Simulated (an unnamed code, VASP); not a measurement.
MgSi32: results and run times by method

The system is a supercell of composition MgSi32.

Cell: 33 atoms, edges of 9.474 Å, angles of 109.5°, 19.84 Å³ per atom. Single points with forces, run with the unnamed code. Settings: a 1×1×1 shifted k mesh; no spin polarisation. Hardware for each run: one NVIDIA H100 GPU and 2 threads of an AMD EPYC 7R13 (Zen 3).

Method  Basis                         Gap (eV)  Largest force (eV/Å)  Wall time
LDA     PAW (an earlier set), 420 eV  0.28      0.091                 2.0 s
PBE     PAW (an earlier set), 550 eV  0.29      0.012                 2.2 s
r²SCAN  PAW (an earlier set), 500 eV  0.29      0.111                 2.4 s

No ratio to PBE is drawn for r²SCAN, since the runs differ in settings.

Cell: 33 atoms, edges of 9.474 Å, angles of 109.5°, 19.84 Å³ per atom. Its atoms' positions may differ from those above. Single points with forces and stress, run with VASP 6.6.1. Settings: a 1×1×1 shifted k mesh; no spin polarisation; symmetry off. Each one ran with 1 MPI rank on an Intel Xeon.

Method   Basis                 Gap (eV)  Pressure (GPa)  Largest force (eV/Å)  Notes
PBE      PAW (Mg, Si), 400 eV  –         2.8             1.419
r²SCANh  PAW (Mg, Si), 440 eV  0.79      0.7             1.391                 PRECFOCK = Fast

The forces show that the atoms are well away from equilibrium.

Another structure of this composition, at the start: 33 atoms, edges of 9.429 Å, angles of 109.5°, 19.55 Å³ per atom. Relaxation of the atoms, computed with the unnamed code. Further output: fields on a grid. Settings: plane waves to 500 eV with PAW; a 2×2×2 shifted k mesh; no spin polarisation. r²SCAN took 1.9 min on 8 threads of an AMD EPYC (Zen 3). Result: gap 0.26 eV.

Each step of the r²SCANh run was launched with:
    mpirun -np 1 vasp_std > vasp.out

Each time is the wall time of a single run on a host shared with other jobs, which makes it rough. Other jobs may have used the GPU too. The unnamed code was a development build of December 2026, and later builds may differ in speed. Gaps lie between the cell's highest filled and lowest empty level on the k mesh. The 1×1×1 mesh is coarse, and a denser one would cost more. Results belong to these settings; their convergence is not shown here.
